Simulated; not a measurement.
What PBE and CCSD(T) cost for C2H8BGeN

C2H8BGeN (SMILES BC(=C)[NH][GeH3]) has 13 atoms, and is taken here as neutral and with spin multiplicity 1. A run at the CCSD(T)/def2-TZVPP level (284 basis functions) finished in 16 s, on one NVIDIA H100 GPU and 2 threads of an AMD EPYC 7R13 (Zen 3). Every run below took under a minute.

Neighbour distances include: Ge–N 1.84 Å, C–N 1.38 Å, C–C 1.35 Å, B–C 1.54 Å. Single points, run with an electronic-structure code. Each run used one NVIDIA H100 GPU and 2 threads of an AMD EPYC 7R13 (Zen 3).

Method     Basis                       Energy (hartree)  Correlation energy (hartree)  HOMO–LUMO gap (eV)  Dipole (D)  Wall time  Notes
PBE-D4     def2-TZVPP (284 functions)  −2237.11282       –                             2.36                1.60        8.0 s      also forces
r²SCAN-D4  def2-TZVPP (284 functions)  −2237.53963       –                             2.76                1.50        5.5 s      also forces
PBE0-D4    def2-TZVPP (284 functions)  −2237.18965       –                             4.32                –           3.6 s
ωB97M-V    def2-TZVPP (284 functions)  −2237.44432       –                             8.40                1.37        14 s       also forces
ωB97X-V    def2-TZVPP (284 functions)  −2237.41059       –                             8.64                –           11 s
B2PLYP     def2-TZVPP (284 functions)  −2237.13159       –                             –                   –           11 s       13 frozen orbitals
MP2        def2-QZVPP (557 functions)  −2236.16917       −1.20275                      –                   –           14 s       13 frozen orbitals
CCSD(T)    def2-TZVPP (284 functions)  −2235.89686       −0.98025                      –                   –           16 s       13 frozen orbitals

No ratio to PBE-D4/def2-TZVPP is drawn for the higher levels, because of different settings or a GPU on a shared host.

The CCSD(T)/def2-TZVPP run was launched with:
    dft run in.yaml --threads 2 --pin off --events-out ev --progress --plain --max-ram 32768MiB --backend cuda --devices 0, --max-vram 18GiB

Each time is the wall time of a single run on a host shared with other jobs, which makes it rough. Other jobs may have used the GPU too. The program was a development build of December 2026, and later builds may differ in speed. Unless noted, its times include a search for a lower state from other starts. Results belong to these settings; their convergence is not shown here.
